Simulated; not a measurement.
# GeSiH4 at 11 levels of theory: results, times and hardware

GeSiH4 has 6 atoms, and is taken here as neutral and with spin multiplicity 1. A run at the CCSD(T)/def2-TZVP level (109 basis functions) finished in 8.1 s, on 1 thread of an Arm Neoverse V2.

Neighbour distances: Ge–Si 2.17 Å, Ge–H 1.53 Å, Si–H 1.49 Å. Single points, computed with an electronic-structure code. Settings: def2-TZVP (109 functions). Each run used 1 thread of an Arm Neoverse V2.

| Method | Energy (hartree) | Correlation energy (hartree) | Wall time | Notes |
| --- | --- | --- | --- | --- |
| PBE | −2368.37662 | – | 1.6 s |  |
| SVWN5 | −2364.51190 | – | 0.88 s |  |
| r²SCAN | −2368.80887 | – | 3.9 s |  |
| HF | −2366.56892 | – | 0.82 s |  |
| B3LYP | −2368.92030 | – | 2.1 s |  |
| PBE0-D4 | −2368.46208 | – | 2.0 s |  |
| ωB97M-V | −2368.69089 | – | 8.7 s |  |
| B2PLYP | −2368.34710 | – | 4.2 s | 14 frozen orbitals |
| MP2 | −2366.93600 | −0.36706 | 1.6 s | 14 frozen orbitals |
| RPA@PBE | −2367.16666 | −0.64139 | 3.3 s | 14 frozen orbitals |
| CCSD(T) | −2366.98548 | −0.41653 | 8.1 s | 14 frozen orbitals |

On like hardware and at like settings, B2PLYP took about 2.7 times as long as PBE, MP2 about as long and RPA@PBE about 2.1 times. No ratio to PBE is drawn for CCSD(T), since the runs differ in settings. MP2 gives 88 % of the correlation energy of CCSD(T).

The CCSD(T) run was launched with `dft run input.yaml --threads 1 --pin off --max-ram 3480MiB --events-out events.jsonl --progress --plain --runs-dir runs`.

Each time is the wall time of a single run on a host shared with other jobs, which makes it rough. The times of the program are those of a development build of December 2026. Unless noted, its times include a search for a lower state from other starts. Results belong to these settings; their convergence is not shown here.
